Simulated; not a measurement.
# The cost of calculations on C3H9

C3H9 has 12 atoms, and is taken here as neutral and with spin multiplicity 2. A run at the RPA@PBE/def2-TZVPP level (219 basis functions) took 4.1 s, on 4 threads of an Arm Neoverse V1.

Neighbour distances: C–C 1.48 Å, C–H 1.08 to 1.10 Å. No bond of normal length joins CH4 and C2H5, which come within 2.90 Å. The geometry need not be a minimum. Single points, run with an electronic-structure code. Settings: unrestricted. Each run used 4 threads of an Arm Neoverse V1.

| Method | Basis | Energy (hartree) | Correlation energy (hartree) | Wall time | Notes |
| --- | --- | --- | --- | --- | --- |
| LDA | def2-TZVPP (219 functions) | −118.52063 | – | 1.1 s |  |
| PBE-D4 | def2-TZVPP (219 functions) | −119.53513 | – | 2.2 s |  |
| B97M-V | def2-TZVPP (219 functions) | −119.71754 | – | 8.5 s |  |
| r²SCAN-D4 | def2-TZVPP (219 functions) | −119.63869 | – | 3.9 s |  |
| HF | STO-3G (24 functions) | −117.38767 | – | 0.10 s |  |
| B3LYP-D4 | def2-TZVPP (219 functions) | −119.73992 | – | 2.7 s |  |
| PBE0-D4 | def2-TZVPP (219 functions) | −119.56347 | – | 2.9 s |  |
| ωB97M-V | def2-TZVPP (219 functions) | −119.62144 | – | 8.0 s |  |
| B2PLYP | def2-TZVPP (219 functions) | −119.59176 | – | 4.1 s | 3 frozen orbitals |
| MP2 | def2-TZVPP (219 functions) | −119.37284 | −0.52948 | 2.2 s | 3 frozen orbitals |
| RPA@PBE | def2-TZVPP (219 functions) | −119.76700 | −0.95143 | 4.1 s | 3 frozen orbitals |
| CCSD(T) | def2-SVP (87 functions) | −119.21154 | −0.49995 | 6.5 s | 3 frozen orbitals |

No ratio to PBE-D4/def2-TZVPP is drawn for the higher levels, because of different settings or searches for a lower state.

The RPA@PBE/def2-TZVPP run was launched with `dft run in.yaml --threads 4 --pin off --events-out ev --progress --plain --max-ram 9574MiB`.

Times are wall-clock times, each measured once on a shared host, where other jobs can slow it. The times of the program are those of a development build of December 2026. Unless noted, its times include a search for a lower state from other starts. Results belong to these settings; their convergence is not shown here.
